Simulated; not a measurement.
What PBE and PBE0 cost for Zn3O4

Zn3O4 has 7 atoms, and is taken here with a charge of +1 and with spin multiplicity 2. A run at the PBE0-D4/def2-TZVP level (268 basis functions) finished in 54 s, on 4 threads of an Intel Xeon Platinum 8259CL (Cascade Lake). Every run below took under a minute.

Neighbour distances: Zn–Zn 2.65 to 2.98 Å, Zn–O 1.81 to 1.84 Å, O–O 1.51 Å. Single points, computed with an electronic-structure code. Settings: def2-TZVP (268 functions); unrestricted; no search from other starts. Each run used 4 threads of an Intel Xeon Platinum 8259CL (Cascade Lake).

Method     Energy (hartree)  Wall time  Notes
PBE-D4     −5637.77384       15 s       started from an earlier run
revPBE-D4  −5638.42810       20 s       started from an earlier run
PBE0-D4    −5637.77095       54 s

No ratio to PBE-D4 is drawn for PBE0-D4, since the runs differ in settings.

The PBE0-D4 run was launched with:
    dft run in.yaml --threads 4 --pin off --events-out ev --progress --plain --max-ram 4787MiB

Times are wall-clock times, each measured once on a shared host, where other jobs can slow it. The program was a development build of December 2026, and later builds may differ in speed. The results hold for the settings shown, and need not be converged.
